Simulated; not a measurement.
# AlGe2H5 at 2 levels of theory: results, times and hardware

AlGe2H5 has 8 atoms, and is taken here as neutral and with spin multiplicity 1. A run at the CCSD(T)/def2-TZVP level (163 basis functions) needed 16 s, on 2 threads of an Intel Xeon 6975P-C (Granite Rapids). Every run below took under a minute.

Neighbour distances: Ge–Ge 2.80 Å, Al–Ge 2.47 Å, Ge–H 1.68 Å, Al–H 1.58 Å. Single points, run with an electronic-structure code. Each run used 2 threads of an Intel Xeon 6975P-C (Granite Rapids).

| Method | Basis | Energy (hartree) | Correlation energy (hartree) | HOMO–LUMO gap (eV) | Dipole (D) | Wall time | Notes |
| --- | --- | --- | --- | --- | --- | --- | --- |
| PBE0 | def2-TZVPD (196 functions) | −4398.79049 | – | 4.90 | 0.22 | 4.5 s | also forces |
| CCSD(T) | def2-TZVP (163 functions) | −4396.16647 | −0.64596 | – | – | 16 s | 23 frozen orbitals |

No ratio is drawn from the two times, since the runs differ in settings.

The CCSD(T)/def2-TZVP run was launched with `dft run input.yaml --threads 2 --pin off --max-ram 4350MiB --events-out events.jsonl --progress --plain --runs-dir runs`.

Times are wall-clock times, each measured once on a host shared with other jobs, which makes it rough. The program was a development build of December 2026, and later builds may differ in speed. Unless noted, its times include a search for a lower state from other starts. The results hold for the settings shown, and need not be converged.
